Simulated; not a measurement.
# BN2H at 2 levels of theory: results, times and hardware

BN2H (SMILES [B]=[N+]=N) has 4 atoms, and is taken here with a charge of +1 and with spin multiplicity 2. A run at the r²SCAN-D4/def2-SVP level (47 basis functions) took 2.4 s, on 2 threads of an AMD EPYC (Zen 3). Every run below took under ten seconds.

Neighbour distances: N–N 1.19 Å, B–N 1.29 Å, N–H 1.03 Å. Single points, computed with an electronic-structure code. Settings: unrestricted. Hardware for each run: 2 threads of an AMD EPYC (Zen 3).
- r²SCAN-D4 (def2-SVP, 47 functions; no search from other starts): 2.4 s; energy −134.27426 hartree
- HF (STO-3G, 16 functions): 0.97 s; energy −132.01141 hartree

No ratio is drawn from the two times, since the runs differ in settings. ⟨S²⟩ of the unrestricted determinant reaches 1.56, against 0.75 for a pure spin state.

The r²SCAN-D4/def2-SVP run was launched with `dft run input.yaml --threads 2 --pin off --max-ram 4350MiB --events-out events.jsonl --progress --plain --runs-dir runs`.

Times are wall-clock times, each measured once on a shared host, where other jobs can slow it. The program was a development build of December 2026, and later builds may differ in speed. Unless noted, its times include a search for a lower state from other starts. The results hold for the settings shown, and need not be converged.
